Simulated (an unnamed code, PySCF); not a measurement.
# What PBE and CCSD(T) cost for CH2Br

CH2Br (SMILES [CH2-]Br) has 4 atoms, and is taken here with a charge of −1 and with spin multiplicity 1. A run at the CCSD(T)/def2-QZVPPD level (217 basis functions) needed 17 s in the unnamed code, on 4 threads of an Intel Xeon Platinum 8488C (Sapphire Rapids).

Neighbour distances: C–Br 2.08 Å, C–H 1.11 Å. Single points, computed with the unnamed code. Hardware for each run: 4 threads of an Intel Xeon Platinum 8488C (Sapphire Rapids).

| Method | Basis | Energy (hartree) | Correlation energy (hartree) | Wall time | Notes |
| --- | --- | --- | --- | --- | --- |
| LDA | def2-TZVPPD | −2609.50314 | – | 0.36 s |  |
| PBE-D4 | def2-TZVPPD | −2613.00310 | – | 0.45 s |  |
| r²SCAN-D4 | def2-TZVPPD | −2613.40080 | – | 0.81 s |  |
| B3LYP-D4 | def2-TZVPPD | −2613.48134 | – | 0.62 s |  |
| PBE0-D4 | def2-SVPD (77 functions) | −2612.73916 | – | 0.34 s |  |
| ωB97M-V | def2-TZVPPD | −2613.27444 | – | 1.6 s |  |
| B2PLYP | def2-TZVPPD | −2613.02104 | – | 1.1 s | 10 frozen orbitals |
| CCSD(T) | def2-TZVPPD | −2611.90418 | −0.50259 | 2.6 s | 10 frozen orbitals |
| CCSD(T) | def2-QZVPPD (217 functions) | −2612.26380 | −0.81135 | 17 s | 10 frozen orbitals |

With matching settings and hardware, B2PLYP/def2-TZVPPD took about 0.65 times as long as ωB97M-V/def2-TZVPPD, and CCSD(T)/def2-TZVPPD about 1.6 times. A ratio under one can come from fewer iterations or a quieter host. No ratio to ωB97M-V/def2-TZVPPD is drawn for CCSD(T)/def2-QZVPPD, since the runs differ in settings.

Another geometry was used too. Neighbour distances: C–Br 2.08 Å, C–H 1.11 to 1.12 Å. Single points, run with PySCF 2.14.0 (with in-house routines). Settings: ma-def2-TZVP (99 functions); density fitting. Each run used 1 thread of an Arm Neoverse V1.

| Method | Energy (hartree) | HOMO–LUMO gap (eV) |
| --- | --- | --- |
| PBE-D3(BJ) | −2613.00313 | 1.98 |
| r²SCAN-D3(BJ) | −2613.40034 | 2.68 |
| HF | −2611.40054 | 7.64 |
| B3LYP-D3(BJ) | −2613.48112 | 3.22 |

No ratio to PBE-D3(BJ) is drawn for r²SCAN-D3(BJ) or B3LYP-D3(BJ), because of different settings or a very short run. The highest filled level lies above zero in at least one run, where the extra charge is then held only by the finite basis.

The CCSD(T)/def2-QZVPPD run was launched with `dft run input.yaml --threads 4 --pin off --max-ram 10240MiB --backend cpu --events-out ev --progress --plain --runs-dir out`.

Each time is the wall time of a single run on a host shared with other jobs, which makes it rough. The unnamed code was a development build of December 2026, and later builds may differ in speed. Unless noted, its times include a search for a lower state from other starts. Results belong to these settings; their convergence is not shown here.
